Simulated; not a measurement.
# How long does CCSD(T) take for C4H8GeO?

C4H8GeO (SMILES C=C(O)C=[CH][GeH3]) has 14 atoms, and is taken here as neutral and with spin multiplicity 1. A run at the CCSD(T)/def2-SVP level (142 basis functions) took 54 s, on 2 threads of an Arm Neoverse V1. Every run below took under a minute.

Neighbour distances include: Ge–C 1.94 Å, C–O 1.35 Å, C–C 1.34 to 1.47 Å, Ge–H 1.54 Å. Single points, computed with an electronic-structure code. Each run used 2 threads of an Arm Neoverse V1.

| Method | Basis | Energy (hartree) | Correlation energy (hartree) | Wall time | Notes |
| --- | --- | --- | --- | --- | --- |
| MP2 | def2-TZVPP (315 functions) | −2307.54404 | −1.14550 | 16 s | 14 frozen orbitals |
| CCSD(T) | def2-SVP (142 functions) | −2306.90364 | −1.03455 | 54 s | 14 frozen orbitals |

No ratio is drawn from the two times, since the runs differ in settings.

Another geometry was used too. Neighbour distances include: Ge–C 1.95 Å, C–O 1.36 Å, C–C 1.33 to 1.45 Å, Ge–H 1.49 to 1.51 Å. Single point, computed with an electronic-structure code. Settings: def2-SVP (142 functions); no search from other starts. r²SCAN-D4 took 3.3 s on 2 threads of an Arm Neoverse V1. Result: energy −2308.83920 hartree, HOMO–LUMO gap 3.98 eV.

The CCSD(T)/def2-SVP run was launched with `dft run input.yaml --threads 2 --pin off --max-ram 5220MiB --events-out events.jsonl --progress --plain --runs-dir runs`.

Each time is the wall time of a single run on a host shared with other jobs, which makes it rough. The times of the program are those of a development build of December 2026. Unless noted, its times include a search for a lower state from other starts. Results belong to these settings; their convergence is not shown here.
